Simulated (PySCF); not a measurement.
# What PBE0 and B3LYP cost for C4H8O3S

C4H8O3S (SMILES COC1CS(=O)(=O)C1) has 16 atoms, and is taken here as neutral and with spin multiplicity 1. A TDDFT calculation at the B3LYP/def2-SVPD level (240 basis functions) took 67 s in PySCF, on 1 thread of an Intel Xeon at 2.7 GHz.

Neighbour distances include: S–O 1.45 to 1.46 Å, C–S 1.81 Å, C–O 1.39 to 1.40 Å, C–C 1.54 to 1.56 Å. TDDFT calculation with polarisability, computed with PySCF 2.14.0 (with in-house routines). Settings: def2-SVPD (240 functions); density fitting; continuum solvent, methanol. B3LYP (6 singlets) took 67 s on 1 thread of an Intel Xeon at 2.7 GHz. Result: lowest singlet excitation 6.97 eV, HOMO–LUMO gap 7.81 eV.

The geometry is the same as above. NMR calculation, run with PySCF 2.14.0 (with in-house routines). Settings: pcSseg-1 (183 functions); density fitting; continuum solvent, methanol. PBE0 took 41 s on 1 thread of an Intel Xeon at 2.7 GHz. Result: mean C shielding 115.9 ppm, mean H shielding 27.35 ppm, HOMO–LUMO gap 8.80 eV.

Each time is the wall time of a single run on a host shared with other jobs, which makes it rough. Results belong to these settings; their convergence is not shown here.
